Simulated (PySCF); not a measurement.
# C7H10N: results and run times by method

C7H10N (SMILES Cc1cccc(C)[nH+]1) has 18 atoms, and is taken here with a charge of +1 and with spin multiplicity 1. An NMR calculation at the PBE0/pcSseg-1 level (186 basis functions) finished in 24 s in PySCF, on 1 thread of an Arm Neoverse V1. Every run below took under a minute.

Neighbour distances: C–N 1.35 Å, C–C 1.39 to 1.49 Å, N–H 1.02 Å, C–H 1.09 to 1.10 Å. NMR calculations, computed with PySCF 2.14.0 (with in-house routines). Settings: pcSseg-1 (186 functions); density fitting. Each run used 1 thread of an Arm Neoverse V1.
- PBE0 (also field gradients): 24 s; mean C shielding 72.3 ppm, mean H shielding 26.05 ppm, HOMO–LUMO gap 6.00 eV
- WP04: 21 s; mean C shielding 59.4 ppm, mean H shielding 26.45 ppm, HOMO–LUMO gap 5.01 eV

No cost ratio is given, since the runs differ in settings.

Each time is the wall time of a single run on a host shared with other jobs, which makes it rough. The results hold for the settings shown, and need not be converged.
